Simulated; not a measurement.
Ni16Al11O15: results and run times by method

The system is an interface cell of composition Ni16Al11O15. A relaxation of the atoms at the r²SCAN+rVV10 level (42 atoms, 9×9×1 k mesh) needed 1.7 min, on one NVIDIA H100 GPU and 4 threads of an AMD EPYC 7R13 (Zen 3).

Starting cell: 42 atoms, edges of 4.754, 4.754 and 30.941 Å, angles of 90°, 90° and 120°. Relaxation of the atoms, computed with an electronic-structure code. Further output: populations. Settings: plane waves to 500 eV with PAW (an earlier set); a 9×9×1 k mesh; spin-polarised. r²SCAN+rVV10 took 1.7 min on one NVIDIA H100 GPU and 4 threads of an AMD EPYC 7R13 (Zen 3). Result: no gap, net moment 10.14 μB.

Another structure of this composition, at the start: 42 atoms, edges of 4.775, 4.775 and 30.979 Å, angles of 90°, 90° and 120°. Relaxation of the atoms, computed with an electronic-structure code. Further output: populations. Settings: plane waves to 420 eV with PAW (an earlier set); a 9×9×1 k mesh; spin-polarised. PBEsol took 51 s on one NVIDIA H100 GPU and 4 threads of an AMD EPYC 7R13 (Zen 3). Result: no gap, net moment 9.00 μB.

Each time is the wall time of a single run on a shared host, where other jobs can slow it. Other jobs may have used the GPU too. The times of the program are those of a development build of December 2026. With spin, its times can include a search for a lower state. Some runs may not have reached the lowest state. The results hold for the settings shown, and need not be converged.
